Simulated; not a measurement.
# What HF and r²SCAN cost for C4H3NOSe

C4H3NOSe (SMILES O=c1cc[se]nc1) has 10 atoms, and is taken here as neutral and with spin multiplicity 1. A run at the r²SCAN-D4/def2-SVP level (131 basis functions) took 0.84 s, on 4 threads of an Intel Xeon 6975P-C (Granite Rapids). Every run below took under ten seconds.

Neighbour distances include: N–Se 1.77 Å, C–Se 1.86 Å, C–O 1.22 Å, C–N 1.28 Å. Single points, run with an electronic-structure code. Each run used 4 threads of an Intel Xeon 6975P-C (Granite Rapids).
- r²SCAN-D4 (def2-SVP, 131 functions; no search from other starts): 0.84 s; energy −2685.04889 hartree
- HF (STO-3G, 51 functions): 0.16 s; energy −2652.41644 hartree

No ratio is drawn from the two times, since the runs differ in settings.

The r²SCAN-D4/def2-SVP run was launched with `dft run input.yaml --threads 4 --pin off --max-ram 7830MiB --events-out events.jsonl --progress --plain --runs-dir runs`.

Each time is the wall time of a single run on a shared host, where other jobs can slow it. The program was a development build of December 2026, and later builds may differ in speed. Unless noted, its times include a search for a lower state from other starts. The results hold for the settings shown, and need not be converged.
